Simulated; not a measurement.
# How long does r²SCAN take for C2F2Li?

C2F2Li has 5 atoms, and is taken here as neutral and with spin multiplicity 2. A run at the r²SCAN-D4/def2-SVP level (65 basis functions) finished in 16 s, on 1 thread of an Intel Xeon at 2.5 GHz (Skylake/Cascade Lake). Every run below took under a minute.

Neighbour distances: C–F 1.32 Å, C–C 1.20 Å, Li–F 1.58 to 1.83 Å, Li–C 2.53 Å. Single points, computed with an electronic-structure code. Settings: unrestricted. Each run used 1 thread of an Intel Xeon at 2.5 GHz (Skylake/Cascade Lake).

| Method | Basis | Energy (hartree) | Wall time | Notes |
| --- | --- | --- | --- | --- |
| r²SCAN-D4 | def2-SVP (65 functions) | −282.88109 | 16 s | no search from other starts |
| HF | STO-3G (25 functions) | −278.04390 | 7.9 s |  |

No cost ratio is given, since the runs differ in settings. ⟨S²⟩ of the unrestricted determinant reaches 1.28, against 0.75 for a pure spin state. A busy host probably lengthened the runs of r²SCAN-D4/def2-SVP and HF/STO-3G.

The r²SCAN-D4/def2-SVP run was launched with `dft run input.yaml --threads 1 --pin off --max-ram 2610MiB --events-out events.jsonl --progress --plain --runs-dir runs`.

Each time is the wall time of a single run on a host shared with other jobs, which makes it rough. The program was a development build of December 2026, and later builds may differ in speed. Unless noted, its times include a search for a lower state from other starts. The results hold for the settings shown, and need not be converged.
